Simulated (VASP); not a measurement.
# What PBE and r²SCAN cost for NdN

The system is a crystal of composition NdN. A run at the r²SCAN+U level (2 atoms, 6×6×6 k mesh) took 2.7 min in VASP, with 1 MPI rank on an Intel Xeon.

Cell: 2 atoms, space group P-6m2, edges of 3.386, 3.386 and 3.305 Å, angles of 90°, 90° and 120°, 16.41 Å³ per atom. Single points with forces and stress, run with VASP 6.6.1.

| Method | Basis | k mesh | Gap (eV) | Pressure (GPa) | Net moment (μB) | Wall time | Hardware | Notes |
| --- | --- | --- | --- | --- | --- | --- | --- | --- |
| LDA+U | PAW (N, Nd), 600 eV | 6×6×6 | none | −8.5 | – | 41 s | 1 MPI rank, Intel Xeon | U = 7 eV on Nd; no spin polarisation |
| PBE | PAW (N, Nd), 600 eV | 9×9×8 | none | −3.2 | 3.00 | 2.9 min | 1 MPI rank, Intel Xeon Platinum 8259CL (Cascade Lake) | spin-polarised; also populations and fields on a grid |
| r²SCAN+U | PAW (N, Nd), 800 eV | 6×6×6 | none | −0.9 | 3.00 | 2.7 min | 1 MPI rank, Intel Xeon | U = 2.5 eV on Nd; spin-polarised; also populations and fields on a grid |

No ratio to PBE is drawn for r²SCAN+U, since the runs differ in hardware and settings. The time of r²SCAN+U includes a first step with PBE, which took 60 s.

Each step of the r²SCAN+U run was launched with `mpirun -np 1 vasp_std > vasp.out`.

Each time is the wall time of a single run on a shared host, where other jobs can slow it. Some runs may not have reached the lowest state. Results belong to these settings; their convergence is not shown here.
